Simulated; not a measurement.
# How long does PBE0 take for As2Te4?

As2Te4 has 6 atoms, and is taken here with a charge of +1 and with spin multiplicity 2. A run at the PBE0-D4/def2-TZVP level (296 basis functions) finished in 28 s, on 4 threads of an AMD EPYC 7B13 (Zen 3).

Neighbour distances: Te–Te 2.75 Å, As–Te 2.59 Å, As–As 2.29 Å. Single points, run with an electronic-structure code. Settings: def2-TZVP (296 functions); unrestricted; no search from other starts; core potential. Each one ran with 4 threads of an AMD EPYC 7B13 (Zen 3).

| Method | Energy (hartree) | Wall time | Notes |
| --- | --- | --- | --- |
| PBE-D4 | −5543.10008 | 9.5 s | started from an earlier run |
| r²SCAN-D4 | −5544.15871 | 21 s | started from an earlier run |
| PBE0-D4 | −5543.26259 | 28 s |  |

No ratio to PBE-D4 is drawn for r²SCAN-D4 or PBE0-D4, because of different settings or a start from an earlier run.

The PBE0-D4 run was launched with `dft run in.yaml --threads 4 --pin off --events-out ev --progress --plain --max-ram 6963MiB`.

Times are wall-clock times, each measured once on a shared host, where other jobs can slow it. The program was a development build of December 2026, and later builds may differ in speed. Results belong to these settings; their convergence is not shown here.
